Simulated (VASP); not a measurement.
# How long does HSE06 take for NaGaC?

The system is a crystal of composition NaGaC. A run at the HSE06 level (3 atoms, 6×6×6 k mesh) needed 69 min in VASP, with 1 MPI rank on an Intel Xeon Platinum 8375C (Ice Lake).

Cell: 3 atoms, space group F-43m, edges of 3.805 Å, angles of 60°, 12.99 Å³ per atom. Single points, run with VASP 6.6.1. Settings: an 8×8×8 k mesh; no spin polarisation. Each one ran with 1 MPI rank on an Intel Xeon Platinum 8259CL (Cascade Lake).
- LDA (plane waves to 600 eV with PAW (C, Ga_d, Na_pv); also fields on a grid): 28 s; gap 0.07 eV, pressure −4.0 GPa
- PBE (plane waves to 600 eV with PAW (C, Ga_d, Na_pv)): 31 s; gap 0.01 eV, pressure 3.4 GPa
- r²SCAN (plane waves to 660 eV with PAW (C, Ga_d, Na_pv)): 78 s; gap 0.19 eV, pressure −0.1 GPa

No ratio to PBE is drawn for r²SCAN, since the runs differ in settings. The time of r²SCAN includes a first step with PBE, which took 22 s.

Another cell: 3 atoms, space group F-43m, edges of 3.795 Å, angles of 60°, 12.88 Å³ per atom. Single point, computed with VASP 6.6.1. Settings: plane waves to 520 eV with PAW (C, Ga_d, Na_pv); a 6×6×6 k mesh; no spin polarisation. HSE06 took 69 min with 1 MPI rank on an Intel Xeon Platinum 8375C (Ice Lake). Result: gap 0.77 eV, pressure 0.5 GPa.

The time of HSE06 includes a first step with PBE, which took 7.5 s.

Each step of the HSE06 run was launched with `mpirun -np 1 vasp_std > vasp.out`.

Times are wall-clock times, each measured once on a shared host, where other jobs can slow it. Gaps are read on the k mesh, which can miss the band edges. The results hold for the settings shown, and need not be converged.
